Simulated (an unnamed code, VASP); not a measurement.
# Ni9 at 2 levels of theory: results, times and hardware

The system is a slab of composition Ni9. A run at the r²SCAN level (9 atoms, 13×13×1 k mesh) needed 97 min in VASP, with 1 MPI rank on an AMD EPYC (Zen 5).

Starting cell: 9 atoms, edges of 2.448, 2.448 and 29.848 Å, angles of 90°. Relaxation of the atoms, run with the unnamed code. Further output: populations. Settings: plane waves to 420 eV with PAW; a 13×13×1 k mesh; spin-polarised; PBEsol on 4 threads of an Intel Xeon 6975P-C (Granite Rapids). Result: no gap, net moment 5.97 μB.

Another structure of this composition: 9 atoms, edges of 2.459, 2.459 and 29.909 Å, angles of 90°. Single point with forces, stress and populations, run with VASP 6.6.1. Settings: plane waves to 580 eV with PAW (Ni); a 13×13×1 k mesh; spin-polarised. r²SCAN took 97 min with 1 MPI rank on an AMD EPYC (Zen 5). Result: no gap, largest force 0.433 eV/Å, net moment 6.25 μB.

The time of r²SCAN includes a first step with PBE, which took 29 min.

Each step of the r²SCAN run was launched with `mpirun -np 1 vasp_std > vasp.out`.

Times are wall-clock times, each measured once on a shared host, where other jobs can slow it. The unnamed code was a development build of December 2026. Results belong to these settings; their convergence is not shown here.
